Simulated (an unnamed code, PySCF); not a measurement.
# C2H7In: results and run times by method

C2H7In (SMILES [CH3][InH][CH3]) has 10 atoms, and is taken here as neutral and with spin multiplicity 1.

Neighbour distances: In–C 2.16 Å, In–H 1.74 Å, C–H 1.09 Å. Single points, run with the unnamed code. Settings: def2-SVP (89 functions); core potential. Each run used 1 thread of an Arm Neoverse V2.

| Method | Energy (hartree) | Correlation energy (hartree) | HOMO–LUMO gap (eV) | Wall time | Notes |
| --- | --- | --- | --- | --- | --- |
| SVWN5 | −269.35783 | – | 4.04 | 5.1 s |  |
| revPBE | −270.48509 | – | 4.16 | 7.2 s |  |
| r²SCAN | −270.47474 | – | 4.63 | 14 s |  |
| HF | −268.92465 | – | 11.19 | 3.3 s |  |
| HSE06 | −270.35194 | – | 5.25 | 9.3 s |  |
| PBE0 | −270.35906 | – | 6.01 | 8.4 s |  |
| ωB97M-V | −270.34256 | – | 9.69 | 77 s |  |
| PBE-QIDH | −270.04951 | – | – | 13 s | 6 frozen orbitals |
| MP2 | −269.31611 | −0.39146 | – | 3.6 s | 6 frozen orbitals |
| RPA@PBE | −269.58537 | −0.69234 | – | 16 s | 6 frozen orbitals |
| CCSD(T) | −269.37472 | −0.45007 | – | 30 s | 6 frozen orbitals |

On like hardware and at like settings, ωB97M-V took about 15 times as long as SVWN5, PBE-QIDH about 2.5 times and MP2 about 0.71 times. A ratio under one can come from fewer iterations or a quieter host. No ratio to SVWN5 is drawn for RPA@PBE or CCSD(T), because of different settings or searches for a lower state. MP2 gives 87 % of the correlation energy of CCSD(T).

Neighbour distances: In–C 2.16 Å, In–H 1.74 Å, C–H 1.09 Å. Single points, computed with PySCF 2.14.0. Settings: def2-TZVPP (210 functions); density fitting; core potential. Each run used 2 threads of an Intel Xeon 6975P-C (Granite Rapids).

| Method | Energy (hartree) | Correlation energy (hartree) | HOMO–LUMO gap (eV) | Dipole (D) | Notes |
| --- | --- | --- | --- | --- | --- |
| PBE-D4 | −270.44741 | – | 4.14 | 0.63 |  |
| r²SCAN-D4 | −270.58231 | – | 4.65 | 0.62 |  |
| B3LYP-D4 | −270.65161 | – | 5.49 | 0.60 |  |
| B2PLYP | −270.26704 | – | – | – | 6 frozen orbitals |
| MP2 | −269.68594 | −0.66359 | – | – | 6 frozen orbitals |
| CCSD(T) | −269.73802 | −0.71567 | – | – | 6 frozen orbitals |

MP2 gives 93 % of the correlation energy of CCSD(T).

The CCSD(T)/def2-TZVPP run was launched with `python input.py`.

Times are wall-clock times, each measured once on a shared host, where other jobs can slow it. The unnamed code was a development build of December 2026, and later builds may differ in speed. Unless noted, its times include a search for a lower state from other starts. Results belong to these settings; their convergence is not shown here.
